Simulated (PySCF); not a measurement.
# Timings for C2H7PS: PBE, B3LYP and more

C2H7PS (SMILES C[PH](C)=S) has 11 atoms, and is taken here as neutral and with spin multiplicity 1. An NMR calculation at the B3LYP/pcSseg-2 level (256 basis functions) took 21 s in PySCF, on 1 thread of an Arm Neoverse V2. Every run below took under a minute.

Neighbour distances: P–S 1.94 Å, C–P 1.82 Å, P–H 1.43 Å, C–H 1.10 Å. NMR calculations, run with PySCF 2.14.0 (with in-house routines). Settings: pcSseg-2 (256 functions); density fitting. Each run used 1 thread of an Arm Neoverse V2.

| Method | Mean C shielding (ppm) | Mean H shielding (ppm) | HOMO–LUMO gap (eV) | Wall time |
| --- | --- | --- | --- | --- |
| LDA | 154.5 | 28.37 | 4.77 | 23 s |
| PBE | 155.0 | 28.83 | 4.79 | 27 s |
| B3LYP | 155.2 | 29.13 | 6.12 | 21 s |
| PBE0 | 161.0 | 29.00 | 6.62 | 20 s |
| mPW1PW91 | 160.5 | 29.05 | 6.63 | 20 s |

With matching settings and hardware, PBE0 took about 0.74 times as long as PBE. A ratio under one can come from fewer iterations or a quieter host.

Each time is the wall time of a single run on a host shared with other jobs, which makes it rough. Results belong to these settings; their convergence is not shown here.
